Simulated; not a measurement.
# BSi2HCl: results and run times by method

BSi2HCl (SMILES [SiH]=[Si]=BCl) has 5 atoms, and is taken here as neutral and with spin multiplicity 2. A run at the r²SCAN-D4/def2-SVP level (73 basis functions) needed 4.2 s, on 1 thread of an Intel Xeon Platinum 8259CL (Cascade Lake). Every run below took under ten seconds.

Neighbour distances: Si–Si 2.20 Å, B–Cl 1.72 Å, B–Si 1.82 Å, Si–H 1.52 Å. Single points, run with an electronic-structure code. Settings: unrestricted. Hardware for each run: 1 thread of an Intel Xeon Platinum 8259CL (Cascade Lake).

| Method | Basis | Energy (hartree) | Wall time | Notes |
| --- | --- | --- | --- | --- |
| r²SCAN-D4 | def2-SVP (73 functions) | −1064.07762 | 4.2 s | no search from other starts |
| HF | STO-3G (33 functions) | −1050.55159 | 5.1 s |  |

No ratio is drawn from the two times, since the runs differ in settings. ⟨S²⟩ of the unrestricted determinant reaches 1.59, against 0.75 for a pure spin state.

The r²SCAN-D4/def2-SVP run was launched with `dft run input.yaml --threads 1 --pin off --max-ram 2610MiB --events-out events.jsonl --progress --plain --runs-dir runs`.

Times are wall-clock times, each measured once on a shared host, where other jobs can slow it. The program was a development build of December 2026, and later builds may differ in speed. Unless noted, its times include a search for a lower state from other starts. Results belong to these settings; their convergence is not shown here.
